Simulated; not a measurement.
# How long does CCSD(T) take for C2H6Cu2?

C2H6Cu2 has 10 atoms, and is taken here as neutral and with spin multiplicity 1. A run at the CCSD(T)/def2-TZVP level (188 basis functions) took 64 s, on 4 threads of an Arm Neoverse V2, building on an earlier run. Every run below took under five minutes.

Neighbour distances: Cu–Cu 2.23 Å, Cu–C 1.99 to 2.43 Å, Cu–H 1.96 Å, C–H 1.10 to 1.13 Å. Single points, run with an electronic-structure code. Settings: def2-TZVP (188 functions); no search from other starts; started from an earlier run. Each run used 4 threads of an Arm Neoverse V2.

| Method | Energy (hartree) | Correlation energy (hartree) | HOMO–LUMO gap (eV) | Dipole (D) | Wall time | Notes |
| --- | --- | --- | --- | --- | --- | --- |
| BLYP-D4 | −3361.03213 | – | 1.75 | – | 2.8 s |  |
| PBE-D4 | −3360.28001 | – | 1.81 | – | 2.3 s |  |
| B97M-V | −3360.18980 | – | 1.93 | – | 10 s |  |
| r²SCAN-D4 | −3360.79688 | – | 2.13 | 0.40 | 5.5 s | also forces |
| HF | −3357.05640 | – | 9.09 | – | 2.3 s |  |
| CAM-B3LYP-D4 | −3361.02996 | – | 6.05 | – | 4.0 s |  |
| HSE06-D4 | −3360.26929 | – | 3.14 | – | 3.4 s |  |
| PBE0-D4 | −3360.28100 | – | 3.90 | – | 3.4 s |  |
| PBE-QIDH | −3359.69223 | – | – | – | 5.5 s | 20 frozen orbitals |
| RPA@PBE | −3358.65504 | −1.71459 | – | – | 4.8 s | 20 frozen orbitals |
| CCSD(T) | −3358.27174 | −1.21532 | – | – | 64 s | 20 frozen orbitals |

No ratio to PBE-D4 is drawn for the higher levels, because of different settings or a start from an earlier run.

The CCSD(T) run was launched with `dft run in.yaml --threads 4 --pin off --events-out ev --progress --plain --max-ram 3916MiB`.

Each time is the wall time of a single run on a shared host, where other jobs can slow it. The times of the program are those of a development build of December 2026. Results belong to these settings; their convergence is not shown here.
